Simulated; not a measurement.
# How long does B2GP-PLYP take for NbCl3F2?

NbCl3F2 has 6 atoms, and is taken here with a charge of +1 and with spin multiplicity 2. A run at the B2GP-PLYP/def2-SVP level (113 basis functions) took 26 s, on 4 threads of an Arm Neoverse V1. Every run below took under five minutes.

Neighbour distances: Nb–Cl 2.03 to 2.22 Å, Nb–F 1.76 to 1.94 Å. The geometry need not be a minimum. Single point with forces, computed with an electronic-structure code. Settings: def2-SVP (113 functions); unrestricted; core potential. B2GP-PLYP (17 frozen orbitals) took 26 s on 4 threads of an Arm Neoverse V1. Result: energy −1635.54028 hartree.

Another geometry was used too. Neighbour distances: Nb–Cl 2.27 to 2.39 Å, Nb–F 1.65 to 1.96 Å. The geometry need not be a minimum. Single point with forces, run with an electronic-structure code. Settings: cc-pVTZ-DK (239 functions); unrestricted. wPBEh took 3.6 min on 4 threads of an Arm Neoverse V1. Result: energy −5403.26185 hartree.

The B2GP-PLYP/def2-SVP run was launched with `dft run in.yaml --threads 4 --pin off --events-out ev --progress --plain --max-ram 10444MiB`.

Times are wall-clock times, each measured once on a host shared with other jobs, which makes it rough. The program was a development build of December 2026, and later builds may differ in speed. Unless noted, its times include a search for a lower state from other starts. The results hold for the settings shown, and need not be converged.
